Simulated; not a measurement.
# What r²SCAN and CCSD(T) cost for C2H2FGa

C2H2FGa (SMILES C#[C][GaH][F]) has 6 atoms, and is taken here as neutral and with spin multiplicity 1. A run at the CCSD(T)/def2-TZVP level (153 basis functions) needed 96 s, on 1 thread of an Intel Xeon at 2.5 GHz (Skylake/Cascade Lake). Every run below took under five minutes.

Neighbour distances include: Ga–F 1.76 Å, Ga–C 1.91 Å, C–C 1.22 Å, Ga–H 1.56 Å. Single points, run with an electronic-structure code. Each one ran with 1 thread of an Intel Xeon at 2.5 GHz (Skylake/Cascade Lake).

| Method | Basis | Energy (hartree) | Correlation energy (hartree) | HOMO–LUMO gap (eV) | Dipole (D) | Wall time | Notes |
| --- | --- | --- | --- | --- | --- | --- | --- |
| PBE0 | def2-TZVPD (186 functions) | −2101.71022 | – | 6.67 | 2.51 | 13 s | also forces |
| CCSD(T) | def2-TZVP (153 functions) | −2100.45132 | −0.80554 | – | – | 96 s | 12 frozen orbitals |

No ratio is drawn from the two times, since the runs differ in settings.

Another geometry was used too. Neighbour distances include: Ga–F 1.74 Å, Ga–C 1.95 Å, C–C 1.21 Å, Ga–H 1.53 Å. Single point, computed with an electronic-structure code. Settings: def2-SVP (84 functions); no search from other starts. r²SCAN-D4 took 3.6 s on 1 thread of an Intel Xeon at 2.5 GHz (Skylake/Cascade Lake). Result: energy −2101.59614 hartree.

The CCSD(T)/def2-TZVP run was launched with `dft run input.yaml --threads 1 --pin off --max-ram 2610MiB --events-out events.jsonl --progress --plain --runs-dir runs`.

Each time is the wall time of a single run on a shared host, where other jobs can slow it. The times of the program are those of a development build of December 2026. Unless noted, its times include a search for a lower state from other starts. The results hold for the settings shown, and need not be converged.
